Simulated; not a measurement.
# How long does HSE06 take for NiSi32C32?

The system is a supercell of composition NiSi32C32. A run at the HSE06 level (65 atoms, 1×1×1 shifted k mesh) took 15 s, on one NVIDIA H100 GPU and 4 threads of an AMD EPYC 7R13 (Zen 3). Every run below took under a minute.

Cell: 65 atoms, edges of 8.714 Å, angles of 90°, 10.18 Å³ per atom. Single point with forces, populations and analysis of states, run with an electronic-structure code. Settings: plane waves to 420 eV with PAW; a 1×1×1 shifted k mesh; no spin polarisation; symmetry off. HSE06 took 15 s on one NVIDIA H100 GPU and 4 threads of an AMD EPYC 7R13 (Zen 3). Result: largest force 0.195 eV/Å.

At one k point in this cell, the results of HSE06 may be off.

Starting cell: 65 atoms, edges of 8.714 Å, angles of 90°, 10.18 Å³ per atom. Its atoms' positions may differ from those above. Relaxation of the atoms, computed with an electronic-structure code. Further output: populations. Settings: plane waves to 420 eV with PAW; a 1×1×1 shifted k mesh; no spin polarisation; symmetry off. PBEsol took 23 s on 7 threads of an Arm Neoverse V2. Result: gap 2.06 eV.

The HSE06 run was launched with `dft run in.yaml --threads 4 --pin off --max-ram 42750MiB --runs-dir r --events-out ev --progress --plain --backend cuda --devices 0, --max-vram 37GiB`.

Times are wall-clock times, each measured once on a host shared with other jobs, which makes it rough. Other jobs may have used the GPU too. The times of the program are those of a development build of December 2026. Gaps lie between the cell's highest filled and lowest empty level on the k mesh. The 1×1×1 mesh is coarse, and a denser one would cost more. The results hold for the settings shown, and need not be converged.
